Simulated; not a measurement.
# C5H12Ge: results and run times by method

C5H12Ge (SMILES CC[CH]1C[CH2][GeH2]1) has 18 atoms, and is taken here as neutral and with spin multiplicity 1. A run at the r²SCAN-D4/def2-SVP level (162 basis functions) needed 2.0 s, on 4 threads of an Intel Xeon Platinum 8259CL (Cascade Lake). Every run below took under ten seconds.

Neighbour distances: Ge–C 1.99 to 2.00 Å, C–C 1.52 to 1.54 Å, Ge–H 1.51 to 1.52 Å, C–H 1.09 Å. Single points, run with an electronic-structure code. Each run used 4 threads of an Intel Xeon Platinum 8259CL (Cascade Lake).

| Method | Basis | Energy (hartree) | Wall time | Notes |
| --- | --- | --- | --- | --- |
| r²SCAN-D4 | def2-SVP (162 functions) | −2274.19436 | 2.0 s | no search from other starts |
| HF | STO-3G (55 functions) | −2245.79579 | 0.38 s |  |

No cost ratio is given, since the runs differ in settings.

The r²SCAN-D4/def2-SVP run was launched with `dft run input.yaml --threads 4 --pin off --max-ram 7830MiB --events-out events.jsonl --progress --plain --runs-dir runs`.

Times are wall-clock times, each measured once on a host shared with other jobs, which makes it rough. The times of the program are those of a development build of December 2026. Unless noted, its times include a search for a lower state from other starts. The results hold for the settings shown, and need not be converged.
